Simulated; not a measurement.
# How long does B3LYP take for Si2H5OF3?

Si2H5OF3 has 11 atoms, and is taken here as neutral and with spin multiplicity 1. A geometry optimisation at the B3LYP-D4/6-31G* level (108 basis functions) finished in 89 s, on 2 threads of an Arm Neoverse V1.

Neighbour distances at the start: Si–F 1.59 Å, Si–O 1.65 Å, Si–H 1.47 to 1.49 Å, O–H 0.97 Å. No bond of normal length joins SiHOF3 and SiH4, which come within 1.81 Å. Geometry optimisation, run with an electronic-structure code. Settings: 6-31G* (108 functions). B3LYP-D4 took 89 s on 2 threads of an Arm Neoverse V1. Result: energy −956.97420 hartree, dipole 2.23 D.

Neighbour distances at the start: Si–F 1.60 Å, Si–O 1.71 Å, Si–H 1.45 to 1.50 Å, O–H 0.98 Å. No bond of normal length joins SiHOF3 and SiH4, which come within 1.96 Å. Geometry optimisation, computed with an electronic-structure code. Settings: 6-31G* (108 functions). PBE took 36 s on 2 threads of an Arm Neoverse V2. Result: energy −956.23746 hartree, dipole 2.30 D.

The B3LYP-D4 run was launched with `dft run input.yaml --threads 2 --pin off --max-ram 3072MiB --backend cpu --events-out ev --progress --plain --runs-dir out`.

Times are wall-clock times, each measured once on a host shared with other jobs, which makes it rough. The program was a development build of December 2026, and later builds may differ in speed. Unless noted, its times include a search for a lower state from other starts. Results belong to these settings; their convergence is not shown here.
